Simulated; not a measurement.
# C4H8AlNS: results and run times by method

C4H8AlNS has 15 atoms, and is taken here as neutral and with spin multiplicity 1. A run at the r²SCAN-D4/def2-SVP level (146 basis functions) needed 2.3 s, on 4 threads of an Arm Neoverse V1. Every run below took under ten seconds.

Neighbour distances include: Al–S 2.68 Å, C–S 1.72 to 1.77 Å, Al–N 2.04 Å, Al–C 1.97 Å. Single points, computed with an electronic-structure code. Each run used 4 threads of an Arm Neoverse V1.
- r²SCAN-D4 (def2-SVP, 146 functions; no search from other starts): 2.3 s; energy −852.08223 hartree
- HF (STO-3G, 51 functions): 0.20 s; energy −840.19111 hartree

No ratio is drawn from the two times, since the runs differ in settings.

The r²SCAN-D4/def2-SVP run was launched with `dft run input.yaml --threads 4 --pin off --max-ram 7830MiB --events-out events.jsonl --progress --plain --runs-dir runs`.

Times are wall-clock times, each measured once on a host shared with other jobs, which makes it rough. The program was a development build of December 2026, and later builds may differ in speed. Unless noted, its times include a search for a lower state from other starts. Results belong to these settings; their convergence is not shown here.
